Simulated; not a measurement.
# C3H4Se at 11 levels of theory: results, times and hardware

C3H4Se (SMILES C=C1C[Se]1) has 8 atoms, and is taken here as neutral and with spin multiplicity 1. A run at the CCSD(T)/def2-TZVPP level (197 basis functions) took 2.2 min, on 2 threads of an Arm Neoverse V1.

Neighbour distances: C–Se 1.89 to 1.99 Å, C–C 1.32 to 1.44 Å, C–H 1.08 to 1.09 Å. Single points, run with an electronic-structure code. Each one ran with 2 threads of an Arm Neoverse V1.

| Method | Basis | Energy (hartree) | Correlation energy (hartree) | HOMO–LUMO gap (eV) | Dipole (D) | Wall time | Notes |
| --- | --- | --- | --- | --- | --- | --- | --- |
| LDA | def2-TZVPP (197 functions) | −2513.75475 | – | 3.67 | – | 1.7 s |  |
| revPBE-D4 | def2-TZVPP (197 functions) | −2518.05852 | – | 3.72 | – | 3.0 s |  |
| B97M-V | def2-TZVPP (197 functions) | −2517.83116 | – | 4.19 | – | 13 s |  |
| r²SCAN-D4 | def2-TZVPP (197 functions) | −2518.18348 | – | 4.12 | 1.45 | 7.5 s | also forces |
| BHLYP-D4 | def2-TZVPP (197 functions) | −2518.17894 | – | 7.55 | – | 4.5 s |  |
| HSE06-D4 | def2-TZVPP (197 functions) | −2517.83803 | – | 4.91 | – | 4.5 s |  |
| PBE0-D4 | def2-TZVPP (197 functions) | −2517.84205 | – | 5.68 | – | 3.7 s |  |
| B2PLYP | def2-TZVPP (197 functions) | −2517.77809 | – | – | – | 8.0 s | 12 frozen orbitals |
| MP2 | def2-QZVPP (380 functions) | −2516.89786 | −1.09281 | – | – | 28 s | 12 frozen orbitals |
| RPA@PBE | def2-TZVPP (197 functions) | −2516.90107 | −1.19446 | – | – | 7.5 s | 12 frozen orbitals |
| CCSD(T) | def2-TZVPP (197 functions) | −2516.56880 | −0.81608 | – | – | 2.2 min | 12 frozen orbitals |

With matching settings and hardware, B2PLYP/def2-TZVPP took about 4.7 times as long as LDA/def2-TZVPP, RPA@PBE/def2-TZVPP about 4.4 times and CCSD(T)/def2-TZVPP about 77 times. No ratio to LDA/def2-TZVPP is drawn for r²SCAN-D4/def2-TZVPP or MP2/def2-QZVPP, since the runs differ in settings.

The CCSD(T)/def2-TZVPP run was launched with `dft run in.yaml --threads 2 --pin off --events-out ev --progress --plain --max-ram 4352MiB`.

Each time is the wall time of a single run on a shared host, where other jobs can slow it. The times of the program are those of a development build of December 2026. Unless noted, its times include a search for a lower state from other starts. Results belong to these settings; their convergence is not shown here.
